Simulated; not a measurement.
# What HF and r²SCAN cost for CH3BCuF

CH3BCuF has 7 atoms, and is taken here as neutral and with spin multiplicity 1. A run at the r²SCAN-D4/def2-SVP level (88 basis functions) finished in 1.2 s, on 2 threads of an Intel Xeon Platinum 8488C (Sapphire Rapids).

Neighbour distances include: Cu–F 1.71 Å, Cu–C 1.93 Å, Cu–B 2.00 Å, B–C 1.43 Å. Single points, computed with an electronic-structure code. Each one ran with 2 threads of an Intel Xeon Platinum 8488C (Sapphire Rapids).

| Method | Basis | Energy (hartree) | HOMO–LUMO gap (eV) | Wall time | Notes |
| --- | --- | --- | --- | --- | --- |
| r²SCAN-D4 | def2-SVP (88 functions) | −1804.64975 | 3.01 | 1.2 s | no search from other starts |
| HF | STO-3G (36 functions) | −1781.74492 | – | 1.2 s |  |

No ratio is drawn from the two times, since the runs differ in settings.

The r²SCAN-D4/def2-SVP run was launched with `dft run input.yaml --threads 2 --pin off --max-ram 4350MiB --events-out events.jsonl --progress --plain --runs-dir runs`.

Each time is the wall time of a single run on a shared host, where other jobs can slow it. The program was a development build of December 2026, and later builds may differ in speed. Unless noted, its times include a search for a lower state from other starts. Results belong to these settings; their convergence is not shown here.
